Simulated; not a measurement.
# The cost of calculations on B17GeN18

The system is a supercell of composition B17GeN18. A run at the HSE06 level (36 atoms, 1×1×1 shifted k mesh) needed 21 s, on 8 threads of an Intel Xeon Platinum 8488C (Sapphire Rapids), building on an earlier run. Every run below took under a minute.

Cell: 36 atoms, edges of 7.465, 7.465 and 6.495 Å, angles of 90°, 90° and 120°, 8.71 Å³ per atom. Single points with forces, run with an electronic-structure code. Settings: a 1×1×1 shifted k mesh; spin-polarised; total moment held.

| Method | Basis | Gap (eV) | Largest force (eV/Å) | Net moment (μB) | Wall time | Hardware | Notes |
| --- | --- | --- | --- | --- | --- | --- | --- |
| PBE | PAW (an earlier set), 550 eV | 0.55 | 0.032 | 1.00 | 2.6 s | 8 threads, Intel Xeon Platinum 8488C (Sapphire Rapids) |  |
| r²SCAN | PAW (an earlier set), 500 eV | 1.00 | 0.737 | 1.00 | 4.6 s | 8 threads, Intel Xeon Platinum 8488C (Sapphire Rapids) |  |
| HSE06 | PAW (an earlier set), 420 eV | 1.65 | 0.861 | 1.00 | 21 s | 8 threads, Intel Xeon Platinum 8488C (Sapphire Rapids) | started from an earlier run; also populations, field gradients and analysis of states |
| HSE06 | PAW (an earlier set), 420 eV | 1.65 | 0.861 | 1.00 | 18 s | 1 × NVIDIA H100 + 2 threads, AMD EPYC 7R13 (Zen 3) | started from an earlier run; also populations, field gradients and analysis of states |

No ratio to PBE is drawn for r²SCAN, HSE06 (CPU) or HSE06 (GPU), since the runs differ in hardware or settings.

The HSE06 (CPU) run was launched with `dft run input.yaml --threads 8 --pin off --max-ram 18841MiB --backend cpu --events-out ev --progress --plain --runs-dir out`.

Each time is the wall time of a single run on a host shared with other jobs, which makes it rough. Other jobs may have used the GPU too. The program was a development build of December 2026, and later builds may differ in speed. With spin, its times can include a search for a lower state. Gaps lie between the cell's highest filled and lowest empty level on the k mesh. The 1×1×1 mesh is coarse, and a denser one would cost more. Results belong to these settings; their convergence is not shown here.
